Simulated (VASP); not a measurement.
# Timings for KH17O9: PBE and r²SCAN

The system is a disordered cell of composition KH17O9. A run at the r²SCAN-D3(BJ) level (27 atoms, 1×1×1 k mesh) finished in 11 min in VASP, with 1 MPI rank on an Intel Xeon Platinum 8481C (Sapphire Rapids).

Cell: 27 atoms, edges of 7.174 Å, angles of 90°, 13.67 Å³ per atom. Single point with forces and stress, computed with VASP 6.6.1. Settings: plane waves to 520 eV with PAW (H, K_sv, O); a 1×1×1 k mesh; no spin polarisation. PBE-D3(BJ) took 40 s with 1 MPI rank on an Intel Xeon Platinum 8488C (Sapphire Rapids). Result: pressure 0.0 GPa, largest force 2.897 eV/Å.

The forces show that the atoms are well away from equilibrium. A busy host probably lengthened the run of PBE-D3(BJ).

Cell: 27 atoms, edges of 7.174 Å, angles of 90°, 13.67 Å³ per atom. Its atoms' positions may differ from those above. Single point with forces and stress, computed with VASP 6.6.1. Settings: plane waves to 580 eV with PAW (H, K_sv, O); a 1×1×1 k mesh; no spin polarisation. r²SCAN-D3(BJ) took 11 min with 1 MPI rank on an Intel Xeon Platinum 8481C (Sapphire Rapids). Result: pressure −0.5 GPa, largest force 2.219 eV/Å.

The forces show that the atoms are well away from equilibrium. The time of r²SCAN-D3(BJ) includes a first step with PBE, which took 2.1 min. A busy host probably lengthened the run of r²SCAN-D3(BJ).

Each step of the r²SCAN-D3(BJ) run was launched with `mpirun -np 1 vasp_gam > vasp.out`.

Times are wall-clock times, each measured once on a shared host, where other jobs can slow it. The 1×1×1 mesh is coarse, and a denser one would cost more. Results belong to these settings; their convergence is not shown here.
